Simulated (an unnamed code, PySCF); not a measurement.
# How long does PBE0 take for C3H9Ge2N?

C3H9Ge2N (SMILES CC#[C][GeH2][NH][GeH3]) has 15 atoms, and is taken here as neutral and with spin multiplicity 1. A TDDFT calculation at the PBE0/def2-SVPD level (228 basis functions) finished in 44 s in PySCF, on 1 thread of an Arm Neoverse V2.

Neighbour distances include: Ge–N 1.81 to 1.83 Å, Ge–C 1.89 Å, C–C 1.21 to 1.45 Å, Ge–H 1.49 to 1.51 Å. Single points, run with the unnamed code. Each run used 4 threads of an Arm Neoverse V1.
- r²SCAN-D4 (def2-SVP, 165 functions; no search from other starts): energy −4327.67121 hartree
- HF (STO-3G, 65 functions): energy −4274.70945 hartree

Another geometry was used too. Neighbour distances include: Ge–N 1.81 to 1.83 Å, Ge–C 1.90 Å, C–C 1.21 to 1.45 Å, Ge–H 1.49 to 1.51 Å. TDDFT calculation with polarisability, computed with PySCF 2.14.0 (with in-house routines). Settings: def2-SVPD (228 functions); density fitting. PBE0 (6 singlets and 2 triplets) took 44 s on 1 thread of an Arm Neoverse V2. Result: lowest singlet excitation 5.68 eV, HOMO–LUMO gap 6.96 eV.

The r²SCAN-D4/def2-SVP run was launched with `dft run input.yaml --threads 4 --pin off --max-ram 7830MiB --events-out events.jsonl --progress --plain --runs-dir runs`.

Each time is the wall time of a single run on a shared host, where other jobs can slow it. The unnamed code was a development build of December 2026. The results hold for the settings shown, and need not be converged.
